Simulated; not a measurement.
What HF and r²SCAN cost for C3H10OSi

C3H10OSi has 15 atoms, and is taken here as neutral and with spin multiplicity 1. A run at the r²SCAN-D4/def2-SVP level (124 basis functions) needed 4.8 s, on 2 threads of an Intel Xeon at 2.5 GHz (Skylake/Cascade Lake). Every run below took under ten seconds.

Neighbour distances include: Si–C 1.92 Å, C–C 1.52 to 1.53 Å, Si–H 1.51 Å, O–H 0.96 Å. No bond of normal length joins C3H8Si and H2O, which come within 2.39 Å. Single points, computed with an electronic-structure code. Hardware for each run: 2 threads of an Intel Xeon at 2.5 GHz (Skylake/Cascade Lake).

Method     Basis                     Energy (hartree)  Wall time  Notes
r²SCAN-D4  def2-SVP (124 functions)  −484.61670        4.8 s      no search from other starts
HF         STO-3G (39 functions)     −477.40735        0.90 s

No ratio is drawn from the two times, since the runs differ in settings.

The r²SCAN-D4/def2-SVP run was launched with:
    dft run input.yaml --threads 2 --pin off --max-ram 4350MiB --events-out events.jsonl --progress --plain --runs-dir runs

Times are wall-clock times, each measured once on a host shared with other jobs, which makes it rough. The program was a development build of December 2026, and later builds may differ in speed. Unless noted, its times include a search for a lower state from other starts. Results belong to these settings; their convergence is not shown here.
